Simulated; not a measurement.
# What PBE and CCSD(T) cost for SiH2TeO

SiH2TeO (SMILES O1[SiH2][Te]1) has 5 atoms, and is taken here as neutral and with spin multiplicity 1. A run at the CCSD(T)/def2-TZVPP level (151 basis functions) needed 8.5 s, on 2 threads of an Intel Xeon 6975P-C (Granite Rapids). Every run below took under ten seconds.

Neighbour distances: Si–Te 2.41 Å, Te–O 2.10 Å, Si–O 1.64 Å, Si–H 1.48 Å. Single points, run with an electronic-structure code. Settings: def2-TZVPP (151 functions); core potential. Hardware for each run: 2 threads of an Intel Xeon 6975P-C (Granite Rapids).
- PBE-D4: 0.80 s; energy −633.76526 hartree
- r²SCAN-D4: 1.4 s; energy −634.03633 hartree
- B3LYP-D4: 1.1 s; energy −634.11006 hartree
- PBE0-D4: 1.1 s; energy −633.80263 hartree, HOMO–LUMO gap 3.59 eV
- ωB97M-V: 3.2 s; energy −633.92054 hartree
- CCSD(T) (10 frozen orbitals): 8.5 s; energy −632.83657 hartree, correlation energy −0.83190 hartree

On like hardware and at like settings, ωB97M-V took about 2.4 times as long as r²SCAN-D4, and CCSD(T) about 6.3 times.

The CCSD(T) run was launched with `dft run in.yaml --threads 2 --pin off --events-out ev --progress --plain --max-ram 4352MiB`.

Each time is the wall time of a single run on a host shared with other jobs, which makes it rough. The program was a development build of December 2026, and later builds may differ in speed. Unless noted, its times include a search for a lower state from other starts. The results hold for the settings shown, and need not be converged.
